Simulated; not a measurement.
# Timings for Si16N16O7: PBEsol and PBE0

The system is a supercell of composition Si16N16O7. A run at the PBE0 level (39 atoms, 1×1×1 shifted k mesh) took 31 s, on 4 threads of an Intel Xeon Platinum 8488C (Sapphire Rapids), building on an earlier run. Every run below took under a minute.

Cell: 39 atoms, edges of 7.356, 10.161 and 10.489 Å, angles of 41.7°, 66.8° and 71.5°, 12.28 Å³ per atom. Single points with forces, run with an electronic-structure code. Settings: plane waves to 420 eV with PAW; a 1×1×1 shifted k mesh; no spin polarisation. Hardware for each run: 4 threads of an Intel Xeon Platinum 8488C (Sapphire Rapids).
- PBEsol: 4.5 s; gap 3.34 eV, largest force 2.442 eV/Å
- PBE0 (started from an earlier run): 31 s; gap 5.17 eV, largest force 2.411 eV/Å

No ratio is drawn from the two times, since the runs differ in settings. The gap is 1.83 eV wider with PBE0 than with PBEsol. The forces show that the atoms are well away from equilibrium.

The PBE0 run was launched with `dft run input.yaml --threads 4 --pin off --max-ram 9420MiB --backend cpu --events-out ev --progress --plain --runs-dir out`.

Each time is the wall time of a single run on a shared host, where other jobs can slow it. The times of the program are those of a development build of December 2026. Gaps lie between the cell's highest filled and lowest empty level on the k mesh. The 1×1×1 mesh is coarse, and a denser one would cost more. The results hold for the settings shown, and need not be converged.
